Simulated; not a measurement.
# Timings for NiHg5Te4Cl4: PBE, HSE06 and more

NiHg5Te4Cl4 has 14 atoms, and is taken here with a charge of −1 and with spin multiplicity 2. A run at the HSE06-D4/def2-TZVP level (608 basis functions) took 17 s, on one NVIDIA H100 GPU and 2 threads of an AMD EPYC 7R13 (Zen 3), building on an earlier run. Every run below took under a minute.

Neighbour distances: Hg–Te 2.72 to 3.06 Å, Hg–Cl 2.39 to 2.92 Å, Ni–Te 2.54 to 2.57 Å, Ni–Cl 2.19 Å. Single points, computed with an electronic-structure code. Settings: def2-TZVP (608 functions); unrestricted; no search from other starts; density fitting; core potential. Each run used one NVIDIA H100 GPU and 2 threads of an AMD EPYC 7R13 (Zen 3).
- PBE-D4 (started from an earlier run): 13 s; energy −5188.59931 hartree
- revPBE-D4 (started from an earlier run): 11 s; energy −5189.58357 hartree
- r²SCAN-D4 (started from an earlier run): 20 s; energy −5190.02704 hartree
- HSE06-D4 (started from an earlier run): 17 s; energy −5188.55492 hartree
- PBE0-D4: 19 s; energy −5188.59876 hartree
- ωB97M-V (started from an earlier run): 35 s; energy −5188.67463 hartree

No ratio to PBE-D4 is drawn for the higher levels, because of different settings or a start from an earlier run.

The HSE06-D4 run was launched with `dft run in.yaml --threads 2 --pin off --events-out ev --progress --plain --max-ram 31744MiB --backend cuda --devices 0, --max-vram 18GiB`.

Each time is the wall time of a single run on a shared host, where other jobs can slow it. Other jobs may have used the GPU too. The program was a development build of December 2026, and later builds may differ in speed. The results hold for the settings shown, and need not be converged.
